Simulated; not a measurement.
# What PBE and HSE06 cost for In20AsP20H3

The system is a slab of composition In20AsP20H3. A run at the HSE06-D3(BJ) level (44 atoms, 2×2×1 k mesh) took 42 s, on one NVIDIA H100 GPU and 4 threads of an AMD EPYC 7R13 (Zen 3).

Cell: 44 atoms, edges of 8.300, 11.738 and 23.800 Å, angles of 90°. Single points, computed with an electronic-structure code. Settings: a 2×2×1 k mesh; no spin polarisation. Each run used one NVIDIA H100 GPU and 4 threads of an AMD EPYC 7R13 (Zen 3).

| Method | Basis | Gap (eV) | Largest force (eV/Å) | Wall time | Notes |
| --- | --- | --- | --- | --- | --- |
| PBE | PAW, 420 eV | 0.67 | 1.336 | 3.6 s | also forces |
| PBEsol | PAW, 420 eV | 0.62 | 1.376 | 4.3 s | also forces |
| r²SCAN | PAW, 500 eV | 0.91 | 1.396 | 8.1 s | also forces |
| HSE06-D3(BJ) | PAW, 420 eV | 1.30 | – | 42 s |  |

No ratio to PBE is drawn for r²SCAN or HSE06-D3(BJ), since the runs differ in settings. The gap is 0.63 eV wider with HSE06-D3(BJ) than with PBE. The forces show that the atoms are well away from equilibrium.

Each time is the wall time of a single run on a shared host, where other jobs can slow it. Other jobs may have used the GPU too. The times of the program are those of a development build of December 2026. Gaps lie between the cell's highest filled and lowest empty level on the k mesh. Results belong to these settings; their convergence is not shown here.
